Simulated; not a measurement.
# ScO: results and run times by method

ScO (SMILES [O]=[Sc+]) has 2 atoms, and is taken here with a charge of +1 and with spin multiplicity 1. A run at the PBE0-D4/def2-SVP level (45 basis functions) took 1.5 s, on 2 threads of an Intel Xeon at 2.5 GHz (Skylake/Cascade Lake). Every run below took under ten seconds.

Neighbour distances: Sc–O 1.60 Å. Single points, run with an electronic-structure code. Each one ran with 2 threads of an Intel Xeon at 2.5 GHz (Skylake/Cascade Lake).

| Method | Basis | Energy (hartree) | Wall time | Notes |
| --- | --- | --- | --- | --- |
| LDA | def2-TZVPP | −833.26897 | 1.3 s |  |
| PBE-D4 | def2-TZVPP | −835.44612 | 1.8 s |  |
| r²SCAN-D4 | def2-TZVPP | −835.66674 | 3.2 s |  |
| B3LYP-D4 | def2-TZVPP | −835.74451 | 2.5 s |  |
| PBE0-D4 | def2-SVP (45 functions) | −835.27347 | 1.5 s |  |
| ωB97M-V | def2-TZVPP | −835.66429 | 6.7 s |  |
| B2PLYP | def2-TZVPP | −835.53211 | 5.2 s | 6 frozen orbitals |

With matching settings and hardware, r²SCAN-D4/def2-TZVPP took about 1.7 times as long as PBE-D4/def2-TZVPP, ωB97M-V/def2-TZVPP about 3.7 times and B2PLYP/def2-TZVPP about 2.9 times. No ratio to PBE-D4/def2-TZVPP is drawn for PBE0-D4/def2-SVP, since the runs differ in settings.

The PBE0-D4/def2-SVP run was launched with `dft run input.yaml --threads 2 --pin off --max-ram 5120MiB --backend cpu --events-out ev --progress --plain --runs-dir out`.

Times are wall-clock times, each measured once on a host shared with other jobs, which makes it rough. The program was a development build of December 2026, and later builds may differ in speed. Unless noted, its times include a search for a lower state from other starts. The results hold for the settings shown, and need not be converged.
